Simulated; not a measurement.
# C2H2B at 6 levels of theory: results, times and hardware

C2H2B (SMILES [BH]C#C) has 5 atoms, and is taken here as neutral and with spin multiplicity 2. A run at the CCSD(T)/def2-TZVPP level (121 basis functions) needed 14 s, on 2 threads of an Intel Xeon Platinum 8488C (Sapphire Rapids). Every run below took under five minutes.

Neighbour distances at the start: C–C 1.22 Å, B–C 1.45 Å, C–H 1.07 Å, B–H 1.18 Å. Geometry optimisations, computed with an electronic-structure code. Settings: def2-TZVPP (121 functions); unrestricted. Hardware for each run: 2 threads of an Intel Xeon at 2.5 GHz (Skylake/Cascade Lake).

| Method | Energy (hartree) | Dipole (D) | Wall time | Notes |
| --- | --- | --- | --- | --- |
| PBE-D4 | −102.00354 | 1.08 | 56 s |  |
| r²SCAN-D4 | −102.08449 | 1.09 | 65 s |  |
| B3LYP-D4 | −102.16234 | 1.06 | 48 s |  |
| B2PLYP | −102.05402 | – | 2.1 min | 3 frozen orbitals |

No ratio to PBE-D4 is drawn for r²SCAN-D4, B3LYP-D4 or B2PLYP, because of possibly different numbers of steps.

Neighbour distances: C–C 1.22 Å, B–C 1.45 Å, C–H 1.07 Å, B–H 1.18 Å. Single points, run with an electronic-structure code. Settings: def2-TZVPP (121 functions); unrestricted. Each run used 2 threads of an Intel Xeon Platinum 8488C (Sapphire Rapids).

| Method | Energy (hartree) | Correlation energy (hartree) | Wall time | Notes |
| --- | --- | --- | --- | --- |
| PBE-D4 | −102.00315 | – | 2.2 s |  |
| CCSD(T) | −101.90027 | −0.40787 | 14 s | 3 frozen orbitals |

No cost ratio is given, since the runs differ in settings. ⟨S²⟩ of the unrestricted determinant reaches 0.92, against 0.75 for a pure spin state.

Neighbour distances at the start: C–C 1.23 Å, B–C 1.41 Å, C–H 1.06 Å, B–H 1.17 Å. Geometry optimisation, run with an electronic-structure code. Settings: def2-TZVPP (121 functions); unrestricted. MP2 (3 frozen orbitals) took 21 s on 2 threads of an Intel Xeon 6975P-C (Granite Rapids). Result: energy −101.84319 hartree, correlation energy −0.35804 hartree.

The CCSD(T) run was launched with `dft run in.yaml --threads 2 --pin off --events-out ev --progress --plain --max-ram 4352MiB`.

Each time is the wall time of a single run on a shared host, where other jobs can slow it. The program was a development build of December 2026, and later builds may differ in speed. Unless noted, its times include a search for a lower state from other starts. Results belong to these settings; their convergence is not shown here.
